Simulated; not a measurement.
The cost of calculations on Ru3Si

The system is a crystal of composition Ru3Si. A relaxation of cell and atoms at the r²SCAN level (4 atoms, 6×6×6 k mesh) finished in 40 s, on 1 thread of an Intel Xeon Platinum 8259CL (Cascade Lake). Every run below took under a minute.

Starting cell: 4 atoms, space group Fm-3m, edges of 4.430 Å, angles of 60°, 15.36 Å³ per atom. Relaxations of cell and atoms, computed with an electronic-structure code. Settings: a 6×6×6 k mesh; no spin polarisation. Each run used 1 thread of an Intel Xeon Platinum 8259CL (Cascade Lake).

Method  Basis        Relaxed volume (Å³/atom)  Gap (eV)  Wall time
PBE     PAW, 420 eV  13.60                     none      22 s
r²SCAN  PAW, 500 eV  13.32                     none      40 s

No ratio is drawn from the two times, since the runs differ in settings.

The r²SCAN run was launched with:
    dft run input.yaml --threads 1 --pin off --max-ram 2560MiB --backend cpu --events-out ev --progress --plain --runs-dir out

Each time is the wall time of a single run on a host shared with other jobs, which makes it rough. The times of the program are those of a development build of December 2026. The results hold for the settings shown, and need not be converged.
